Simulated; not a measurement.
# BSi2NH6O at 11 levels of theory: results, times and hardware

BSi2NH6O has 11 atoms, and is taken here as neutral and with spin multiplicity 1. A run at the CCSD(T)/def2-TZVPP level (261 basis functions) needed 97 s, on 4 threads of a virtual AMD Turin. Every run below took under five minutes.

Neighbour distances include: Si–Si 2.52 Å, Si–O 1.62 Å, Si–N 1.67 to 1.81 Å, B–Si 1.96 to 2.04 Å. Single points, run with an electronic-structure code. Each run used 4 threads of a virtual AMD Turin.

| Method | Basis | Energy (hartree) | Correlation energy (hartree) | HOMO–LUMO gap (eV) | Dipole (D) | Wall time | Notes |
| --- | --- | --- | --- | --- | --- | --- | --- |
| LDA | def2-TZVPP (261 functions) | −733.97097 | – | 4.31 | – | 1.6 s |  |
| BLYP-D4 | def2-TZVPP (261 functions) | −737.54007 | – | 4.36 | – | 2.4 s |  |
| B97M-V | def2-TZVPP (261 functions) | −737.41085 | – | 4.85 | – | 6.5 s |  |
| r²SCAN-D4 | def2-TZVPP (261 functions) | −737.44150 | – | 4.73 | 4.77 | 4.5 s | also forces |
| HSE06-D4 | def2-TZVPP (261 functions) | −737.13725 | – | 5.47 | – | 3.7 s |  |
| PBE0-D4 | def2-TZVPP (261 functions) | −737.15906 | – | 6.24 | – | 3.0 s |  |
| r²SCANh-D4 | def2-TZVPP (261 functions) | −737.42974 | – | 5.43 | – | 4.3 s |  |
| PBE-QIDH | def2-TZVPP (261 functions) | −736.95736 | – | – | – | 6.5 s | 13 frozen orbitals |
| MP2 | def2-QZVPP (491 functions) | −736.38388 | −0.86136 | – | – | 22 s | 13 frozen orbitals |
| RPA@PBE | def2-TZVPP (261 functions) | −736.76827 | −1.33634 | – | – | 4.8 s | 13 frozen orbitals |
| CCSD(T) | def2-TZVPP (261 functions) | −736.37468 | −0.87767 | – | – | 97 s | 13 frozen orbitals |

With matching settings and hardware, PBE-QIDH/def2-TZVPP took about 4.0 times as long as LDA/def2-TZVPP, RPA@PBE/def2-TZVPP about 2.9 times and CCSD(T)/def2-TZVPP about 60 times. No ratio to LDA/def2-TZVPP is drawn for r²SCAN-D4/def2-TZVPP or MP2/def2-QZVPP, since the runs differ in settings.

Each time is the wall time of a single run on a host shared with other jobs, which makes it rough. The program was a development build of December 2026, and later builds may differ in speed. Unless noted, its times include a search for a lower state from other starts. The results hold for the settings shown, and need not be converged.
